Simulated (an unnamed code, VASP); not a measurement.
# K4TaNb3O12 at 2 levels of theory: results, times and hardware

The system is a periodic cell of composition K4TaNb3O12. A run at the HSE06 level (40 atoms, 1×1×1 k mesh) took 45 s in the unnamed code, on one NVIDIA H100 GPU and 2 threads of an AMD EPYC 7R13 (Zen 3).

Cell: 40 atoms, space group Cm, edges of 7.997 Å, angles of 90°, 12.79 Å³ per atom. Single point with forces, populations, fields on a grid and analysis of states, computed with the unnamed code. Settings: plane waves to 420 eV with PAW; a 1×1×1 k mesh; no spin polarisation. HSE06 took 45 s on one NVIDIA H100 GPU and 2 threads of an AMD EPYC 7R13 (Zen 3). Result: gap 3.35 eV, largest force 3.519 eV/Å.

The forces show that the atoms are well away from equilibrium.

The cell is the same as above. Single point with forces, stress and fields on a grid, computed with VASP 6.6.1. Settings: plane waves to 600 eV with PAW (K_sv, Nb_sv, O, Ta_pv); a 1×1×1 shifted k mesh; no spin polarisation; symmetry off. PBEsol result: gap 2.76 eV, pressure 0.1 GPa, largest force 0.253 eV/Å.

A busy host probably lengthened the run of PBEsol.

The HSE06 run was launched with `dft run in.yaml --threads 2 --pin off --max-ram 19000MiB --runs-dir r --events-out ev --progress --plain --backend cuda --devices 0, --max-vram 18GiB`.

Times are wall-clock times, each measured once on a shared host, where other jobs can slow it. Other jobs may have used the GPU too. The unnamed code was a development build of December 2026, and later builds may differ in speed. Gaps are read on the k mesh, which can miss the band edges. The 1×1×1 mesh is coarse, and a denser one would cost more. Results belong to these settings; their convergence is not shown here.
